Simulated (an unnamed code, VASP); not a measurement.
# The cost of calculations on MgCd2S3

The system is a crystal of composition MgCd2S3. A run at the HSE06 level (6 atoms, 6×6×2 k mesh) took 3.9 min in the unnamed code, on 4 threads of an Intel Xeon 6975P-C (Granite Rapids).

Cell: 6 atoms, space group P3m1, edges of 4.139, 4.139 and 10.121 Å, angles of 90°, 90° and 120°, 25.03 Å³ per atom. Single points with forces and stress, computed with the unnamed code. Settings: plane waves to 420 eV with PAW; no spin polarisation. Each one ran with 4 threads of an Intel Xeon 6975P-C (Granite Rapids).
- LDA (12×12×4 mesh; also bands on a path, DOS, Bader charges, populations and fields on a grid): 36 s; gap 1.26 eV, pressure −4.3 GPa, largest force 0.196 eV/Å
- PBE (6×6×2 mesh): 1.1 s; gap 1.53 eV, pressure 0.0 GPa, largest force 0.004 eV/Å
- HSE06 (6×6×2 mesh; also bands on a path, DOS, populations and fields on a grid): 3.9 min; gap 2.54 eV, pressure −1.1 GPa, largest force 0.053 eV/Å

No ratio to PBE is drawn for HSE06, since the runs differ in settings. The gap is 1.01 eV wider with HSE06 than with PBE.

Another cell: 12 atoms, space group Cmc2_1, edges of 7.179, 7.179 and 6.736 Å, angles of 90°, 90° and 60°, 25.05 Å³ per atom. Single points with forces and stress, run with VASP 6.6.1. Settings: plane waves to 520 eV with PAW (Cd, Mg, S); a 4×4×4 k mesh; no spin polarisation.
- PBE (also bands on a path): gap 1.82 eV, pressure 0.0 GPa, largest force 0.009 eV/Å
- r²SCAN: gap 2.31 eV, pressure −1.3 GPa, largest force 0.016 eV/Å

From PBE to r²SCAN the gap goes from 1.82 to 2.31 eV.

The HSE06 run was launched with `dft run input.yaml --threads 4 --pin off --max-ram 8192MiB --backend cpu --events-out ev --progress --plain --runs-dir out`.

Each time is the wall time of a single run on a host shared with other jobs, which makes it rough. The times of the unnamed code are those of a development build of December 2026. Gaps are read on the k mesh, which can miss the band edges. Results belong to these settings; their convergence is not shown here.
